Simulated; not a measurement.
How long does PBE0 take for Hg2TeCl2?

Hg2TeCl2 has 5 atoms, and is taken here as neutral and with spin multiplicity 3, which need not be its ground state. A run at the PBE0-D4/def2-TZVP level (210 basis functions) took 6.0 s, on 4 threads of an Intel Xeon 6975P-C (Granite Rapids).

Neighbour distances: Hg–Te 2.63 Å, Hg–Cl 2.32 Å. Single points, computed with an electronic-structure code. Settings: def2-TZVP (210 functions); unrestricted; no search from other starts; core potential. Each one ran with 4 threads of an Intel Xeon 6975P-C (Granite Rapids).

Method     Energy (hartree)  Wall time  Notes
PBE-D4     −1495.17818       2.5 s      started from an earlier run
r²SCAN-D4  −1495.65870       6.0 s      started from an earlier run
PBE0-D4    −1495.18013       6.0 s

No ratio to PBE-D4 is drawn for r²SCAN-D4 or PBE0-D4, because of different settings or a start from an earlier run.

The PBE0-D4 run was launched with:
    dft run in.yaml --threads 4 --pin off --events-out ev --progress --plain --max-ram 8704MiB

Each time is the wall time of a single run on a host shared with other jobs, which makes it rough. The times of the program are those of a development build of December 2026. Results belong to these settings; their convergence is not shown here.
